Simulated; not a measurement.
# How long does r²SCAN take for SrGe2Se3?

The system is a crystal of composition SrGe2Se3. A run at the r²SCAN level (6 atoms, 8×8×8 k mesh) needed 27 s, on 2 threads of an Arm Neoverse V2. Every run below took under a minute.

Cell: 6 atoms, space group I4/mmm, edges of 9.379 Å, angles of 154.3°, 154.3° and 36.6°, 25.76 Å³ per atom. Single points with forces and stress, run with an electronic-structure code. Settings: an 8×8×8 k mesh; no spin polarisation. Each one ran with 2 threads of an Arm Neoverse V2.

| Method | Basis | Gap (eV) | Pressure (GPa) | Largest force (eV/Å) | Wall time | Notes |
| --- | --- | --- | --- | --- | --- | --- |
| PBE | PAW, 420 eV | 1.04 | 0.8 | 0.113 | 18 s | also bands on a path |
| r²SCAN | PAW, 500 eV | 1.16 | 0.0 | 0.000 | 27 s |  |

No cost ratio is given, since the runs differ in settings.

The r²SCAN run was launched with `dft run input.yaml --threads 2 --pin off --max-ram 3686MiB --backend cpu --events-out ev --progress --plain --runs-dir out`.

Times are wall-clock times, each measured once on a host shared with other jobs, which makes it rough. The times of the program are those of a development build of December 2026. Gaps are read on the k mesh, which can miss the band edges. The results hold for the settings shown, and need not be converged.
